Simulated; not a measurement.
# Nb3Te at 2 levels of theory: results, times and hardware

The system is a crystal of composition Nb3Te. A relaxation of cell and atoms at the r²SCAN level (8 atoms, 8×8×8 k mesh) finished in 2.2 min, on 1 thread of a virtual AMD Turin (Zen 5). Every run below took under five minutes.

Starting cell: 8 atoms, space group Pm-3n, edges of 5.291 Å, angles of 90°, 18.52 Å³ per atom. Relaxations of cell and atoms, run with an electronic-structure code. Settings: an 8×8×8 k mesh; no spin polarisation.

| Method | Basis | Relaxed volume (Å³/atom) | Gap (eV) | Wall time | Hardware |
| --- | --- | --- | --- | --- | --- |
| PBE | PAW, 420 eV | 18.46 | none | 86 s | 1 thread, Intel Xeon Platinum 8375C (Ice Lake) |
| r²SCAN | PAW, 500 eV | 18.29 | none | 2.2 min | 1 thread, virtual AMD Turin (Zen 5) |

No ratio is drawn from the two times, since the runs differ in hardware and settings.

The r²SCAN run was launched with `dft run input.yaml --threads 1 --pin off --max-ram 3072MiB --backend cpu --events-out ev --progress --plain --runs-dir out`.

Each time is the wall time of a single run on a shared host, where other jobs can slow it. The times of the program are those of a development build of December 2026. The results hold for the settings shown, and need not be converged.
